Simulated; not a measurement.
# The cost of calculations on CH3FMgO

CH3FMgO has 7 atoms, and is taken here as neutral and with spin multiplicity 1. A geometry optimisation at the PBE0-D4/6-31G* level (70 basis functions) needed 31 s, on 1 thread of an Intel Xeon Platinum 8488C (Sapphire Rapids). Every run below took under a minute.

Neighbour distances at the start include: Mg–F 1.95 Å, Mg–O 2.01 Å, Mg–C 2.67 Å, C–O 1.36 Å. Geometry optimisations, computed with an electronic-structure code. Settings: 6-31G* (70 functions).
- PBE-D4: 34 s on 1 thread of an Arm Neoverse V1; energy −414.76850 hartree, dipole 1.34 D
- PBE0-D4: 31 s on 1 thread of an Intel Xeon Platinum 8488C (Sapphire Rapids); energy −414.79567 hartree, dipole 1.41 D

No cost ratio is given, since the runs differ in hardware and settings.

The PBE0-D4 run was launched with `dft run input.yaml --threads 1 --pin off --max-ram 2048MiB --backend cpu --events-out ev --progress --plain --runs-dir out`.

Each time is the wall time of a single run on a host shared with other jobs, which makes it rough. The times of the program are those of a development build of December 2026. Unless noted, its times include a search for a lower state from other starts. Results belong to these settings; their convergence is not shown here.
